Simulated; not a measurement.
# The cost of calculations on P2SeS

P2SeS (SMILES p1p[se]s1) has 4 atoms, and is taken here as neutral and with spin multiplicity 1. A run at the CCSD(T)/def2-TZVP level (159 basis functions) took 32 s, on 2 threads of an Intel Xeon at 2.5 GHz (Skylake/Cascade Lake).

Neighbour distances: Se–S 2.21 Å, P–Se 2.26 Å, P–S 2.13 Å, P–P 2.08 Å. Single points, computed with an electronic-structure code. Hardware for each run: 2 threads of an Intel Xeon at 2.5 GHz (Skylake/Cascade Lake).
- r²SCAN-D4 (def2-SVP, 86 functions; no search from other starts): 2.4 s; energy −3481.76943 hartree, HOMO–LUMO gap 3.00 eV
- HF (STO-3G, 45 functions): 0.76 s; energy −3440.56300 hartree

No cost ratio is given, since the runs differ in settings.

Another geometry was used too. Neighbour distances: Se–S 2.22 Å, P–Se 2.25 Å, P–S 2.11 Å, P–P 2.08 Å. Single point, run with an electronic-structure code. Settings: def2-TZVP (159 functions). CCSD(T) (24 frozen orbitals) took 32 s on 2 threads of an Intel Xeon at 2.5 GHz (Skylake/Cascade Lake). Result: energy −3479.68510 hartree, correlation energy −0.78950 hartree.

The CCSD(T)/def2-TZVP run was launched with `dft run input.yaml --threads 2 --pin off --max-ram 4350MiB --events-out events.jsonl --progress --plain --runs-dir runs`.

Each time is the wall time of a single run on a host shared with other jobs, which makes it rough. The program was a development build of December 2026, and later builds may differ in speed. Unless noted, its times include a search for a lower state from other starts. The results hold for the settings shown, and need not be converged.
